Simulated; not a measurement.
# Timings for C6H3NOS: r²SCAN, CCSD(T) and more

C6H3NOS (SMILES C#Cc1csc(C=O)n1) has 12 atoms, and is taken here as neutral and with spin multiplicity 1. A run at the CCSD(T)/def2-SVP level (145 basis functions) finished in 3.0 min, on 2 threads of an AMD EPYC (Zen 3). Every run below took under five minutes.

Neighbour distances include: C–S 1.71 to 1.76 Å, C–O 1.21 Å, C–N 1.30 to 1.37 Å, C–C 1.21 to 1.48 Å. Single points, run with an electronic-structure code. Hardware for each run: 2 threads of an AMD EPYC (Zen 3).

| Method | Basis | Energy (hartree) | Correlation energy (hartree) | Wall time | Notes |
| --- | --- | --- | --- | --- | --- |
| MP2 | def2-TZVPP (332 functions) | −757.36573 | −1.51562 | 83 s | 13 frozen orbitals |
| CCSD(T) | def2-SVP (145 functions) | −756.62028 | −1.32140 | 3.0 min | 13 frozen orbitals |

No ratio is drawn from the two times, since the runs differ in settings.

Another geometry was used too. Neighbour distances include: C–S 1.70 to 1.76 Å, C–O 1.20 Å, C–N 1.29 to 1.35 Å, C–C 1.20 to 1.45 Å. Single point, computed with an electronic-structure code. Settings: def2-SVP (145 functions); no search from other starts. r²SCAN-D4 took 11 s on 2 threads of an AMD EPYC (Zen 3). Result: energy −757.90614 hartree, HOMO–LUMO gap 3.20 eV.

The CCSD(T)/def2-SVP run was launched with `dft run input.yaml --threads 2 --pin off --max-ram 5220MiB --events-out events.jsonl --progress --plain --runs-dir runs`.

Each time is the wall time of a single run on a shared host, where other jobs can slow it. The times of the program are those of a development build of December 2026. Unless noted, its times include a search for a lower state from other starts. The results hold for the settings shown, and need not be converged.
